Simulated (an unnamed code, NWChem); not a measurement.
What HF cost for C4H5NO2

C4H5NO2 has 12 atoms, and is taken here with a charge of +1 and with spin multiplicity 2.

Neighbour distances include: C–O 1.20 Å, C–N 1.38 Å, C–C 1.52 Å, N–H 1.01 Å. Single points, computed with the unnamed code. Settings: unrestricted. Hardware for each run: 1 thread of an Arm Neoverse V2.

Method  Basis                   Energy (hartree)  Wall time
HF      3-21G (73 functions)    −356.26518        13 s
B3LYP   6-31G* (115 functions)  −360.31543        32 s

No cost ratio is given, since the runs differ in settings.

The geometry is the same as above. Single point, run with NWChem 7.3.0. Settings: 6-31G* (108 functions); unrestricted; MP2 (7 frozen orbitals). Result: energy −359.21871 hartree, correlation energy −0.95018 hartree.

The MP2/6-31G* run was launched with:
    python run.py

Each time is the wall time of a single run on a host shared with other jobs, which makes it rough. The unnamed code was a development build of December 2026, and later builds may differ in speed. Unless noted, its times include a search for a lower state from other starts. The results hold for the settings shown, and need not be converged.
